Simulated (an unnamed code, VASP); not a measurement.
# Mg32S33: results and run times by method

The system is a supercell of composition Mg32S33. A relaxation of the atoms at the HSE06 level (65 atoms, 1×1×1 shifted k mesh) took 17 s in the unnamed code, on one NVIDIA GB200 GPU and 8 threads of an Arm Neoverse V2.

Starting cell: 65 atoms, edges of 10.364 Å, angles of 90°, 17.13 Å³ per atom. Relaxation of the atoms, run with the unnamed code. Further output: populations and analysis of states. Settings: plane waves to 420 eV with PAW; a 1×1×1 shifted k mesh; no spin polarisation; symmetry off. HSE06 took 17 s on one NVIDIA GB200 GPU and 8 threads of an Arm Neoverse V2. Result: gap 4.28 eV.

The cell is the same as at the start above. Single point with forces, stress and fields on a grid, run with VASP 6.6.1. Settings: plane waves to 520 eV with PAW (Mg, S); a 1×1×1 shifted k mesh; no spin polarisation; symmetry off. PBEsol result: gap 2.91 eV, pressure 2.1 GPa, largest force 0.170 eV/Å.

The HSE06 run was launched with `dft run in.yaml --threads 8 --pin off --max-ram 118750MiB --runs-dir r --events-out ev --progress --plain --backend cuda --devices 0, --max-vram 170GiB`.

Each time is the wall time of a single run on a host shared with other jobs, which makes it rough. Other jobs may have used the GPU too. The times of the unnamed code are those of a development build of December 2026. Gaps lie between the cell's highest filled and lowest empty level on the k mesh. Results belong to these settings; their convergence is not shown here.
